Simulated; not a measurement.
# Li2VCAsO7 at 2 levels of theory: results, times and hardware

The system is a periodic cell of composition Li2VCAsO7. A run at the r²SCAN level (24 atoms, 7×5×4 k mesh) finished in 3.0 min, on 1 thread of an Intel Xeon Platinum 8488C (Sapphire Rapids). Every run below took under five minutes.

Cell: 24 atoms, space group P2_1/m, edges of 5.111, 6.598 and 8.785 Å, angles of 90°, 93.9° and 90°, 12.32 Å³ per atom. Single points with forces, stress, populations and field gradients, computed with an electronic-structure code. Settings: a 7×5×4 k mesh; no spin polarisation. Each run used 1 thread of an Intel Xeon Platinum 8488C (Sapphire Rapids).
- PBE (plane waves to 420 eV with PAW): 97 s; no gap, pressure −2.5 GPa, largest force 1.156 eV/Å
- r²SCAN (plane waves to 500 eV with PAW): 3.0 min; no gap, pressure −7.1 GPa, largest force 0.923 eV/Å

No ratio is drawn from the two times, since the runs differ in settings. The forces show that the atoms are well away from equilibrium.

The r²SCAN run was launched with `dft run input.yaml --threads 1 --pin off --max-ram 2560MiB --backend cpu --events-out ev --progress --plain --runs-dir out`.

Each time is the wall time of a single run on a host shared with other jobs, which makes it rough. The program was a development build of December 2026, and later builds may differ in speed. The results hold for the settings shown, and need not be converged.
